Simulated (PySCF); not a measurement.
# TiH2OI4: results and run times by method

TiH2OI4 has 8 atoms, and is taken here as neutral and with spin multiplicity 1. A run at the CCSD(T)/def2-SVP level (159 basis functions) finished in 9.2 min in PySCF, on 2 threads of an AMD EPYC 9R45 (Zen 5). Every run below took under ten minutes.

Neighbour distances: Ti–I 2.55 to 2.59 Å, Ti–O 2.31 Å, O–H 0.96 Å. Single points, computed with PySCF 2.14.0. Settings: density fitting; core potential. Hardware for each run: 2 threads of an AMD EPYC 9R45 (Zen 5).

| Method | Basis | Energy (hartree) | Correlation energy (hartree) | HOMO–LUMO gap (eV) | Dipole (D) | Wall time | Notes |
| --- | --- | --- | --- | --- | --- | --- | --- |
| PBE-D4 | def2-TZVPP (323 functions) | −2116.70546 | – | 1.90 | 3.12 | 44 s |  |
| SVWN5 | def2-TZVPP (323 functions) | −2112.86125 | – | 1.85 | 3.13 | 59 s |  |
| r²SCAN-D4 | def2-TZVPP (323 functions) | −2117.44170 | – | 2.15 | 3.28 | 68 s |  |
| B3LYP-D4 | def2-TZVPP (323 functions) | −2117.43843 | – | 3.26 | 3.27 | 28 s |  |
| PBE0-D4 | def2-TZVPP (323 functions) | −2116.80144 | – | 3.66 | 3.32 | 26 s |  |
| ωB97M-V | def2-TZVPP (323 functions) | −2116.85063 | – | 7.55 | 3.42 | 1.8 min |  |
| PBE-QIDH | def2-TZVPP (323 functions) | −2116.07194 | – | – | – | 28 s | 22 frozen orbitals |
| MP2 | def2-TZVPP (323 functions) | −2114.06318 | −2.73992 | – | – | 15 s | 22 frozen orbitals |
| CCSD(T) | def2-SVP (159 functions) | −2112.16140 | −1.09454 | – | – | 9.2 min | 22 frozen orbitals |

At the same numerical settings on the same kind of machine, ωB97M-V/def2-TZVPP took about 2.4 times as long as PBE-D4/def2-TZVPP, PBE-QIDH/def2-TZVPP about 0.64 times and MP2/def2-TZVPP about 0.33 times. A ratio under one can come from fewer iterations or a quieter host. No ratio to PBE-D4/def2-TZVPP is drawn for CCSD(T)/def2-SVP, since the runs differ in settings.

The CCSD(T)/def2-SVP run was launched with `python input.py`.

Each time is the wall time of a single run on a host shared with other jobs, which makes it rough. Results belong to these settings; their convergence is not shown here.
